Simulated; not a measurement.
# The cost of calculations on C2H2BrClSe

C2H2BrClSe (SMILES ClC(=[Se])CBr) has 7 atoms, and is taken here as neutral and with spin multiplicity 3, which need not be its ground state. A run at the BHLYP/aug-pcseg-2 level (306 basis functions) needed 6.5 s, on one NVIDIA H100 GPU and 2 threads of an AMD EPYC 7R13 (Zen 3).

Neighbour distances include: C–Br 1.90 Å, C–Se 1.83 Å, C–Cl 1.89 Å, C–C 1.59 Å. The geometry need not be a minimum. Single point with forces, computed with an electronic-structure code. Settings: aug-pcseg-2 (306 functions); unrestricted. BHLYP took 6.5 s on one NVIDIA H100 GPU and 2 threads of an AMD EPYC 7R13 (Zen 3). Result: energy −5513.26010 hartree, dipole 2.39 D.

Another geometry was used too. Neighbour distances include: C–Br 1.96 Å, C–Se 1.79 Å, C–Cl 1.71 Å, C–C 1.54 Å. The geometry need not be a minimum. Single point with forces, run with an electronic-structure code. Settings: aug-cc-pVTZ (306 functions); unrestricted. wPBEh took 22 s on one NVIDIA H100 GPU and 2 threads of an AMD EPYC 7R13 (Zen 3). Result: energy −5512.53953 hartree, dipole 2.08 D.

The BHLYP/aug-pcseg-2 run was launched with `dft run in.yaml --threads 2 --pin off --events-out ev --progress --plain --max-ram 22528MiB --backend cuda --devices 0, --max-vram 18GiB`.

Each time is the wall time of a single run on a shared host, where other jobs can slow it. Other jobs may have used the GPU too. The times of the program are those of a development build of December 2026. Unless noted, its times include a search for a lower state from other starts. Results belong to these settings; their convergence is not shown here.
